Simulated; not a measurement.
# What HF and r²SCAN cost for CH3ClF2Si2

CH3ClF2Si2 (SMILES F[SiH2]C=[Si](F)Cl) has 9 atoms, and is taken here as neutral and with spin multiplicity 1. A run at the r²SCAN-D4/def2-SVP level (111 basis functions) needed 1.4 s, on 2 threads of an Intel Xeon Platinum 8488C (Sapphire Rapids). Every run below took under ten seconds.

Neighbour distances include: Si–Cl 1.97 Å, Si–F 1.61 to 1.62 Å, Si–C 1.76 to 1.87 Å, Si–H 1.46 Å. Single points, computed with an electronic-structure code. Each run used 2 threads of an Intel Xeon Platinum 8488C (Sapphire Rapids).

| Method | Basis | Energy (hartree) | HOMO–LUMO gap (eV) | Wall time | Notes |
| --- | --- | --- | --- | --- | --- |
| r²SCAN-D4 | def2-SVP (111 functions) | −1278.19472 | 4.30 | 1.4 s | no search from other starts |
| HF | STO-3G (45 functions) | −1261.00816 | – | 0.34 s |  |

No ratio is drawn from the two times, since the runs differ in settings.

The r²SCAN-D4/def2-SVP run was launched with `dft run input.yaml --threads 2 --pin off --max-ram 4350MiB --events-out events.jsonl --progress --plain --runs-dir runs`.

Each time is the wall time of a single run on a host shared with other jobs, which makes it rough. The times of the program are those of a development build of December 2026. Unless noted, its times include a search for a lower state from other starts. Results belong to these settings; their convergence is not shown here.
